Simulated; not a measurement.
# How long does CCSD(T) take for BSiH3OCl?

BSiH3OCl has 7 atoms, and is taken here with a charge of +1 and with spin multiplicity 1. A run at the CCSD(T)/def2-TZVPP level (188 basis functions) needed 42 s, on 2 threads of an Arm Neoverse V2. Every run below took under a minute.

Neighbour distances include: Si–Cl 1.97 Å, B–Si 2.09 Å, B–O 1.31 Å, Si–H 1.48 Å. Single points, computed with an electronic-structure code. Settings: def2-TZVPP (188 functions). Each one ran with 2 threads of an Arm Neoverse V2.
- PBE-D4: 1.8 s; energy −850.94342 hartree
- r²SCAN-D4: 4.4 s; energy −851.28474 hartree
- B3LYP-D4: 2.5 s; energy −851.44699 hartree
- PBE0-D4: 2.6 s; energy −851.01017 hartree, HOMO–LUMO gap 4.55 eV
- ωB97M-V: 8.5 s; energy −851.31915 hartree
- CCSD(T) (12 frozen orbitals): 42 s; energy −850.26405 hartree, correlation energy −0.68045 hartree

At the same numerical settings on the same kind of machine, r²SCAN-D4 took about 2.5 times as long as PBE-D4, ωB97M-V about 4.7 times and CCSD(T) about 23 times.

The CCSD(T) run was launched with `dft run in.yaml --threads 2 --pin off --events-out ev --progress --plain --max-ram 4352MiB`.

Each time is the wall time of a single run on a host shared with other jobs, which makes it rough. The program was a development build of December 2026, and later builds may differ in speed. Unless noted, its times include a search for a lower state from other starts. Results belong to these settings; their convergence is not shown here.
